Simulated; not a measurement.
Al2H6O: results and run times by method

Al2H6O has 9 atoms, and is taken here as neutral and with spin multiplicity 1. A geometry optimisation at the PBE0-D4/def2-SVP level (80 basis functions) needed 61 s, on 1 thread of an Intel Xeon Platinum 8259CL (Cascade Lake). Every run below took under five minutes.

Neighbour distances at the start: Al–O 1.72 Å, Al–H 1.57 to 1.59 Å, O–H 0.98 Å. No bond of normal length joins AlH3 and AlH3O, which come within 1.87 Å. Geometry optimisation, computed with an electronic-structure code. Settings: def2-SVP (80 functions). PBE0-D4 took 61 s on 1 thread of an Intel Xeon Platinum 8259CL (Cascade Lake). Result: energy −563.22506 hartree, dipole 2.23 D.

Neighbour distances at the start: Al–O 1.74 Å, Al–H 1.58 to 1.61 Å, O–H 0.99 Å. No bond of normal length joins AlH3 and AlH3O, which come within 1.86 Å. Geometry optimisation, run with an electronic-structure code. Settings: def2-SVP (80 functions). revPBE-D4 took 47 s on 1 thread of an AMD EPYC 7R43 (Zen 3). Result: energy −563.41385 hartree, dipole 2.09 D.

The PBE0-D4 run was launched with:
    dft run input.yaml --threads 1 --pin off --max-ram 2048MiB --backend cpu --events-out ev --progress --plain --runs-dir out

Each time is the wall time of a single run on a host shared with other jobs, which makes it rough. The times of the program are those of a development build of December 2026. Unless noted, its times include a search for a lower state from other starts. Results belong to these settings; their convergence is not shown here.
